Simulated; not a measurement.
# Timings for SnGeH3ClF: HF and r²SCAN

SnGeH3ClF has 7 atoms, and is taken here as neutral and with spin multiplicity 2. A run at the r²SCAN-D4/def2-SVP level (105 basis functions) took 5.7 s, on 2 threads of an Arm Neoverse V2.

Neighbour distances: Sn–Cl 2.36 Å, Ge–F 1.80 Å. No bond of normal length joins its 5 pieces, which come within 1.96 Å. Single points, computed with an electronic-structure code. Settings: unrestricted. Hardware for each run: 2 threads of an Arm Neoverse V2.

| Method | Basis | Energy (hartree) | Wall time | Notes |
| --- | --- | --- | --- | --- |
| r²SCAN-D4 | def2-SVP (105 functions) | −2852.63033 | 5.7 s | no search from other starts; core potential |
| HF | STO-3G (62 functions) | −8569.21878 | 3.6 s |  |

No ratio is drawn from the two times, since the runs differ in settings. ⟨S²⟩ of the unrestricted determinant reaches 0.93, against 0.75 for a pure spin state.

The r²SCAN-D4/def2-SVP run was launched with `dft run input.yaml --threads 2 --pin off --max-ram 4350MiB --events-out events.jsonl --progress --plain --runs-dir runs`.

Times are wall-clock times, each measured once on a host shared with other jobs, which makes it rough. The program was a development build of December 2026, and later builds may differ in speed. Unless noted, its times include a search for a lower state from other starts. Results belong to these settings; their convergence is not shown here.
